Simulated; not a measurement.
What PBE and HSE06 cost for Sn2F2

The system is a slab of composition Sn2F2. A run at the HSE06 level (4 atoms, 6×6×1 k mesh) needed 4.5 min, on 4 threads of an AMD EPYC 9R45 (Zen 5). Every run below took under five minutes.

Cell: 4 atoms, edges of 4.938, 4.938 and 32.766 Å, angles of 90°, 90° and 120°. Single points with forces and stress, computed with an electronic-structure code. Settings: a 6×6×1 k mesh; no spin polarisation.

Method  Basis        Gap (eV)  Largest force (eV/Å)  Wall time  Hardware                          Notes
LDA     PAW, 420 eV  none      0.208                 1.3 s      4 threads, AMD EPYC 9R45 (Zen 5)  also bands on a path
PBE     PAW, 420 eV  none      0.546                 6.7 s      2 threads, Arm Neoverse V1        also bands on a path
r²SCAN  PAW, 500 eV  none      0.004                 3.9 s      4 threads, AMD EPYC 9R45 (Zen 5)  also bands on a path
HSE06   PAW, 420 eV  none      0.113                 4.5 min    4 threads, AMD EPYC 9R45 (Zen 5)  also bands on a path
PBE0    PAW, 420 eV  none      0.110                 2.9 min    4 threads, AMD EPYC 9R45 (Zen 5)

At the same numerical settings on the same kind of machine, HSE06 took about 200 times as long as LDA. No ratio to LDA is drawn for r²SCAN or PBE0, since the runs differ in settings.

Another structure of this composition, at the start: 4 atoms, edges of 5.031, 5.031 and 32.766 Å, angles of 90°, 90° and 120°. Relaxations of the atoms and part of the cell, run with an electronic-structure code. Settings: a 6×6×1 k mesh; no spin polarisation. Each one ran with 4 threads of an AMD EPYC 9R45 (Zen 5).

Method  Basis        Gap (eV)  Wall time
LDA     PAW, 420 eV  none      7.7 s
r²SCAN  PAW, 500 eV  none      20 s

No ratio is drawn from the two times, since the runs differ in settings.

The HSE06 run was launched with:
    dft run input.yaml --threads 4 --pin off --max-ram 5529MiB --backend cpu --events-out ev --progress --plain --runs-dir out

Each time is the wall time of a single run on a shared host, where other jobs can slow it. The times of the program are those of a development build of December 2026. Results belong to these settings; their convergence is not shown here.
